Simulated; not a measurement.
# C5H3ClOS at 3 levels of theory: results, times and hardware

C5H3ClOS (SMILES O=Cc1sccc1Cl) has 11 atoms, and is taken here as neutral and with spin multiplicity 1. A run at the CCSD(T)/def2-SVP level (135 basis functions) finished in 60 s, on 2 threads of an Intel Xeon at 2.5 GHz (Skylake/Cascade Lake). Every run below took under five minutes.

Neighbour distances include: C–Cl 1.73 Å, C–S 1.72 to 1.74 Å, C–O 1.21 Å, C–C 1.38 to 1.46 Å. Single points, run with an electronic-structure code. Each one ran with 2 threads of an Intel Xeon at 2.5 GHz (Skylake/Cascade Lake).
- MP2 (def2-TZVPP, 312 functions; 16 frozen orbitals): 72 s; energy −1124.44764 hartree, correlation energy −1.37434 hartree
- CCSD(T) (def2-SVP, 135 functions; 16 frozen orbitals): 60 s; energy −1123.64989 hartree, correlation energy −1.18036 hartree

No cost ratio is given, since the runs differ in settings.

Another geometry was used too. Neighbour distances include: C–Cl 1.71 Å, C–S 1.71 to 1.74 Å, C–O 1.21 Å, C–C 1.36 to 1.44 Å. Single point, computed with an electronic-structure code. Settings: def2-SVP (135 functions); no search from other starts. r²SCAN-D4 took 7.2 s on 2 threads of an Intel Xeon at 2.5 GHz (Skylake/Cascade Lake). Result: energy −1125.26839 hartree, HOMO–LUMO gap 3.30 eV.

The CCSD(T)/def2-SVP run was launched with `dft run input.yaml --threads 2 --pin off --max-ram 5220MiB --events-out events.jsonl --progress --plain --runs-dir runs`.

Times are wall-clock times, each measured once on a shared host, where other jobs can slow it. The times of the program are those of a development build of December 2026. Unless noted, its times include a search for a lower state from other starts. The results hold for the settings shown, and need not be converged.
